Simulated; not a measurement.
# C2H3FSi2: results and run times by method

C2H3FSi2 (SMILES C=C[Si]#[Si]F) has 8 atoms, and is taken here as neutral and with spin multiplicity 1. A run at the r²SCAN-D4/def2-SVP level (93 basis functions) needed 3.3 s, on 1 thread of an Arm Neoverse V2. Every run below took under ten seconds.

Neighbour distances include: Si–Si 2.29 Å, Si–F 1.68 Å, Si–C 1.89 Å, C–C 1.33 Å. Single points, computed with an electronic-structure code. Each run used 1 thread of an Arm Neoverse V2.

| Method | Basis | Energy (hartree) | Wall time | Notes |
| --- | --- | --- | --- | --- |
| r²SCAN-D4 | def2-SVP (93 functions) | −756.28022 | 3.3 s | no search from other starts |
| HF | STO-3G (36 functions) | −745.65116 | 0.20 s |  |

No cost ratio is given, since the runs differ in settings.

The r²SCAN-D4/def2-SVP run was launched with `dft run input.yaml --threads 1 --pin off --max-ram 2610MiB --events-out events.jsonl --progress --plain --runs-dir runs`.

Times are wall-clock times, each measured once on a host shared with other jobs, which makes it rough. The times of the program are those of a development build of December 2026. Unless noted, its times include a search for a lower state from other starts. The results hold for the settings shown, and need not be converged.
